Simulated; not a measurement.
# Timings for CH9GaGeOSi: PBE-QIDH and CCSD(T)

CH9GaGeOSi has 14 atoms, and is taken here as neutral and with spin multiplicity 3, which need not be its ground state. A run at the CCSD(T)/def2-mTZVP level (164 basis functions) needed 16 s, on one NVIDIA H100 GPU and 2 threads of an AMD EPYC 7R13 (Zen 3).

Neighbour distances include: Ge–Si 2.45 Å, Ga–Si 2.83 Å, Ga–C 2.10 Å, Si–O 1.56 Å. The geometry need not be a minimum. Single point, computed with an electronic-structure code. Settings: def2-mTZVP (164 functions); unrestricted. CCSD(T) (25 frozen orbitals) took 16 s on one NVIDIA H100 GPU and 2 threads of an AMD EPYC 7R13 (Zen 3). Result: energy −4406.21883 hartree, correlation energy −0.88840 hartree.

Another geometry was used too. Neighbour distances include: Ge–Si 2.36 Å, Ga–Si 2.66 Å, Ga–O 2.16 Å, Ga–C 2.03 Å. The geometry need not be a minimum. Single point with forces, computed with an electronic-structure code. Settings: ANO-RCC-VTZP (306 functions); unrestricted. PBE-QIDH (25 frozen orbitals) took 37 s on one NVIDIA H100 GPU and 2 threads of an AMD EPYC 7R13 (Zen 3). Result: energy −4450.01655 hartree.

The CCSD(T)/def2-mTZVP run was launched with `dft run in.yaml --threads 2 --pin off --events-out ev --progress --plain --max-ram 32768MiB --backend cuda --devices 0, --max-vram 18GiB`.

Each time is the wall time of a single run on a host shared with other jobs, which makes it rough. Other jobs may have used the GPU too. The times of the program are those of a development build of December 2026. Unless noted, its times include a search for a lower state from other starts. Results belong to these settings; their convergence is not shown here.
